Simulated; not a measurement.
# C2H3Te: results and run times by method

C2H3Te (SMILES C=C[Te-]) has 6 atoms, and is taken here with a charge of −1 and with spin multiplicity 3, which need not be its ground state. A run at the PBE0/def2-TZVPD level (160 basis functions) finished in 2.5 min, on 1 thread of an Intel Xeon at 2.5 GHz (Skylake/Cascade Lake). Every run below took under five minutes.

Neighbour distances: C–Te 2.11 Å, C–C 1.34 Å, C–H 1.09 to 1.10 Å. Single point, run with an electronic-structure code. Settings: def2-TZVPD (160 functions); unrestricted; core potential. PBE0 took 2.5 min on 1 thread of an Intel Xeon at 2.5 GHz (Skylake/Cascade Lake). Result: energy −345.90498 hartree.

Another geometry was used too. Neighbour distances: C–Te 2.04 Å, C–C 1.33 Å, C–H 1.08 to 1.10 Å. Single point, computed with an electronic-structure code. Settings: def2-SVPD (99 functions); unrestricted; no search from other starts; core potential. r²SCAN-D4 took 17 s on 1 thread of an Intel Xeon at 2.5 GHz (Skylake/Cascade Lake). Result: energy −345.94492 hartree.

The PBE0/def2-TZVPD run was launched with `dft run input.yaml --threads 1 --pin off --max-ram 2610MiB --events-out events.jsonl --progress --plain --runs-dir runs`.

Each time is the wall time of a single run on a host shared with other jobs, which makes it rough. The times of the program are those of a development build of December 2026. Unless noted, its times include a search for a lower state from other starts. Results belong to these settings; their convergence is not shown here.
